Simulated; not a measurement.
# What PBE and B3LYP cost for C2H7NO2Si

C2H7NO2Si (SMILES NCO[SiH2]C=O) has 13 atoms, and is taken here as neutral and with spin multiplicity 1. A geometry optimisation at the B3LYP-D4/def2-SVP level (123 basis functions) took 35 s, on 2 threads of an Intel Xeon 6975P-C (Granite Rapids). Every run below took under a minute.

Neighbour distances at the start include: Si–O 1.61 Å, Si–C 1.85 Å, C–O 1.24 to 1.44 Å, C–N 1.51 Å. Geometry optimisations, computed with an electronic-structure code.

| Method | Basis | Energy (hartree) | Dipole (D) | Wall time | Hardware |
| --- | --- | --- | --- | --- | --- |
| PBE-D4 | 6-31G* (108 functions) | −574.62043 | 1.69 | 50 s | 2 threads, Arm Neoverse V1 |
| B3LYP-D4 | def2-SVP (123 functions) | −574.84690 | 1.87 | 35 s | 2 threads, Intel Xeon 6975P-C (Granite Rapids) |
| CAM-B3LYP | STO-3G (41 functions) | −567.80006 | 2.57 | 52 s | 1 thread, Intel Xeon Platinum 8488C (Sapphire Rapids) |

No ratio to PBE-D4/6-31G* is drawn for B3LYP-D4/def2-SVP or CAM-B3LYP/STO-3G, since the runs differ in hardware and settings.

The B3LYP-D4/def2-SVP run was launched with `dft run input.yaml --threads 2 --pin off --max-ram 3072MiB --backend cpu --events-out ev --progress --plain --runs-dir out`.

Each time is the wall time of a single run on a shared host, where other jobs can slow it. The program was a development build of December 2026, and later builds may differ in speed. Unless noted, its times include a search for a lower state from other starts. Results belong to these settings; their convergence is not shown here.
